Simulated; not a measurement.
# How long does r²SCAN take for CH5AlSe?

CH5AlSe has 8 atoms, and is taken here with a charge of +1 and with spin multiplicity 2. A run at the r²SCAN-D4/def2-SVP level (89 basis functions) finished in 5.1 s, on 2 threads of an Arm Neoverse V1. Every run below took under ten seconds.

Neighbour distances: Al–Se 2.25 Å, Al–H 1.52 Å, C–H 1.09 to 1.10 Å. No bond of normal length joins CH4 and AlHSe, which come within 2.34 Å. Single points, run with an electronic-structure code. Settings: unrestricted. Hardware for each run: 2 threads of an Arm Neoverse V1.

| Method | Basis | Energy (hartree) | Wall time | Notes |
| --- | --- | --- | --- | --- |
| r²SCAN-D4 | def2-SVP (89 functions) | −2684.34655 | 5.1 s | no search from other starts |
| HF | STO-3G (37 functions) | −2652.72110 | 0.52 s |  |

No cost ratio is given, since the runs differ in settings.

The r²SCAN-D4/def2-SVP run was launched with `dft run input.yaml --threads 2 --pin off --max-ram 4350MiB --events-out events.jsonl --progress --plain --runs-dir runs`.

Times are wall-clock times, each measured once on a shared host, where other jobs can slow it. The program was a development build of December 2026, and later builds may differ in speed. Unless noted, its times include a search for a lower state from other starts. The results hold for the settings shown, and need not be converged.
